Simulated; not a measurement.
# How long does r²SCAN take for Hf31BO64?

The system is a supercell of composition Hf31BO64 with a charge of +1 per cell. A run at the r²SCAN level (96 atoms, 1×1×1 k mesh) took 3.1 s, on one NVIDIA H100 GPU and 4 threads of an AMD EPYC 7R13 (Zen 3). Every run below took under ten seconds.

Cell: 96 atoms, edges of 10.323, 10.425 and 10.705 Å, angles of 90°, 99.7° and 90°, 11.83 Å³ per atom. Single points with forces, run with an electronic-structure code. Settings: a 1×1×1 k mesh; no spin polarisation. Hardware for each run: one NVIDIA H100 GPU and 4 threads of an AMD EPYC 7R13 (Zen 3).

| Method | Basis | Gap (eV) | Largest force (eV/Å) | Wall time | Notes |
| --- | --- | --- | --- | --- | --- |
| PBE | PAW (an earlier set), 420 eV | 0.07 | 0.015 | 1.9 s | started from an earlier run |
| r²SCAN | PAW (an earlier set), 500 eV | 0.08 | 0.245 | 3.1 s |  |

No cost ratio is given, since the runs differ in settings.

Times are wall-clock times, each measured once on a shared host, where other jobs can slow it. Other jobs may have used the GPU too. The program was a development build of December 2026, and later builds may differ in speed. Gaps lie between the cell's highest filled and lowest empty level on the k mesh. The results hold for the settings shown, and need not be converged.
